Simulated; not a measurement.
# Timings for ZrN4H8: PBE, CCSD(T) and more

ZrN4H8 has 13 atoms, and is taken here with a charge of +1 and with spin multiplicity 2. A run at the CCSD(T)/def2-TZVPP level (292 basis functions) finished in 34 s, on one NVIDIA H100 GPU and 2 threads of an AMD EPYC 7R13 (Zen 3). Every run below took under a minute.

Neighbour distances: Zr–N 2.05 Å, N–H 1.01 Å. Single points, computed with an electronic-structure code. Settings: unrestricted; core potential. Each one ran with one NVIDIA H100 GPU and 2 threads of an AMD EPYC 7R13 (Zen 3).

| Method | Basis | Energy (hartree) | Correlation energy (hartree) | Wall time | Notes |
| --- | --- | --- | --- | --- | --- |
| PBE-D4 | def2-TZVPP (292 functions) | −270.60242 | – | 7.0 s |  |
| r²SCAN-D4 | def2-TZVPP (292 functions) | −270.74710 | – | 14 s |  |
| B3LYP-D4 | def2-TZVPP (292 functions) | −270.87451 | – | 18 s |  |
| PBE0-D4 | def2-TZVPP (292 functions) | −270.56450 | – | 8.0 s |  |
| ωB97M-V | def2-TZVPP (292 functions) | −270.63306 | – | 14 s |  |
| B2PLYP | def2-TZVPP (292 functions) | −270.56300 | – | 26 s | 4 frozen orbitals |
| MP2 | def2-QZVPP (549 functions) | −270.26163 | −1.28344 | 13 s | 4 frozen orbitals |
| CCSD(T) | def2-TZVPP (292 functions) | −270.22365 | −1.26026 | 34 s | 4 frozen orbitals |

No ratio to PBE-D4/def2-TZVPP is drawn for the higher levels, because of different settings or searches for a lower state.

The CCSD(T)/def2-TZVPP run was launched with `dft run in.yaml --threads 2 --pin off --events-out ev --progress --plain --max-ram 22528MiB --backend cuda --devices 0, --max-vram 18GiB`.

Each time is the wall time of a single run on a host shared with other jobs, which makes it rough. Other jobs may have used the GPU too. The times of the program are those of a development build of December 2026. Unless noted, its times include a search for a lower state from other starts. Results belong to these settings; their convergence is not shown here.
